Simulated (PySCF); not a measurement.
# C2H8N2Si2: results and run times by method

C2H8N2Si2 (SMILES N#CC[SiH2][SiH2]N) has 14 atoms, and is taken here as neutral and with spin multiplicity 1. An NMR calculation at the PBE0/pcSseg-1 level (156 basis functions) needed 16 s in PySCF, on 1 thread of an Arm Neoverse V1. Every run below took under five minutes.

Neighbour distances include: Si–Si 2.36 Å, Si–N 1.73 Å, Si–C 1.92 Å, C–N 1.16 Å. NMR calculations, computed with PySCF 2.14.0 (with in-house routines). Settings: density fitting. Each one ran with 1 thread of an Arm Neoverse V1.
- KT2 (pcSseg-2, 342 functions): 82 s; mean C shielding 124.6 ppm, mean H shielding 28.14 ppm, HOMO–LUMO gap 4.54 eV
- PBE0 (pcSseg-1, 156 functions; continuum solvent, dimethylsulfoxide): 16 s; mean C shielding 120.3 ppm, mean H shielding 28.28 ppm, HOMO–LUMO gap 6.99 eV

No ratio is drawn from the two times, since the runs differ in settings.

Each time is the wall time of a single run on a shared host, where other jobs can slow it. The results hold for the settings shown, and need not be converged.
